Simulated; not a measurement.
# How long does r²SCAN take for ZnAlH2OBr?

ZnAlH2OBr has 6 atoms, and is taken here as neutral and with spin multiplicity 1. A run at the r²SCAN-D4/def2-SVP level (105 basis functions) finished in 16 s, on 1 thread of an Intel Xeon at 2.5 GHz (Skylake/Cascade Lake). Every run below took under a minute.

Neighbour distances include: Zn–Br 2.70 Å, Al–Br 2.36 Å, Zn–Al 2.85 Å, Zn–O 1.84 Å. Single points, run with an electronic-structure code. Hardware for each run: 1 thread of an Intel Xeon at 2.5 GHz (Skylake/Cascade Lake).

| Method | Basis | Energy (hartree) | Wall time | Notes |
| --- | --- | --- | --- | --- |
| r²SCAN-D4 | def2-SVP (105 functions) | −4671.73567 | 16 s | no search from other starts |
| HF | STO-3G (52 functions) | −4615.99032 | 19 s |  |

No cost ratio is given, since the runs differ in settings. A busy host probably lengthened the runs of r²SCAN-D4/def2-SVP and HF/STO-3G.

The r²SCAN-D4/def2-SVP run was launched with `dft run input.yaml --threads 1 --pin off --max-ram 2610MiB --events-out events.jsonl --progress --plain --runs-dir runs`.

Times are wall-clock times, each measured once on a shared host, where other jobs can slow it. The times of the program are those of a development build of December 2026. Unless noted, its times include a search for a lower state from other starts. Results belong to these settings; their convergence is not shown here.
